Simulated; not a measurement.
# How long does CCSD(T) take for PtCl2?

PtCl2 has 3 atoms, and is taken here as neutral and with spin multiplicity 1. A run at the CCSD(T)/def2-TZVPD level (135 basis functions) took 8.5 s, on 4 threads of an Arm Neoverse V1, building on an earlier run. Every run below took under a minute.

Neighbour distances: Pt–Cl 2.16 Å. Single points, computed with an electronic-structure code. Settings: no search from other starts; core potential; started from an earlier run. Each one ran with 4 threads of an Arm Neoverse V1.

| Method | Basis | Energy (hartree) | Correlation energy (hartree) | HOMO–LUMO gap (eV) | Dipole (D) | Wall time | Notes |
| --- | --- | --- | --- | --- | --- | --- | --- |
| PBE-D4 | def2-TZVP (114 functions) | −1039.47375 | – | 0.26 | – | 0.75 s |  |
| B97M-V | def2-TZVP (114 functions) | −1039.53573 | – | 0.73 | – | 2.9 s |  |
| r²SCAN-D4 | def2-TZVP (114 functions) | −1039.78635 | – | 0.55 | 1.20 | 2.3 s | also forces |
| HF | def2-TZVP (114 functions) | −1037.45655 | – | 10.16 | – | 1.1 s |  |
| CAM-B3LYP-D4 | def2-TZVP (114 functions) | −1039.76469 | – | 5.07 | – | 1.3 s |  |
| HSE06-D4 | def2-TZVP (114 functions) | −1039.46574 | – | 1.81 | – | 1.1 s |  |
| ωB97M-V | def2-TZVP (114 functions) | −1039.64774 | – | 7.08 | – | 11 s |  |
| MP2 | def2-TZVP (114 functions) | −1038.25876 | −0.80221 | – | – | 0.85 s | 10 frozen orbitals |
| RPA@PBE | def2-TZVP (114 functions) | −1038.58715 | −1.19525 | – | – | 2.7 s | 10 frozen orbitals |
| CCSD(T) | def2-TZVPD (135 functions) | −1038.30257 | −0.84504 | – | – | 8.5 s | 10 frozen orbitals |

No ratio to PBE-D4/def2-TZVP is drawn for the higher levels, because of different settings or a start from an earlier run.

The CCSD(T)/def2-TZVPD run was launched with `dft run in.yaml --threads 4 --pin off --events-out ev --progress --plain --max-ram 3916MiB`.

Each time is the wall time of a single run on a shared host, where other jobs can slow it. The program was a development build of December 2026, and later builds may differ in speed. The results hold for the settings shown, and need not be converged.
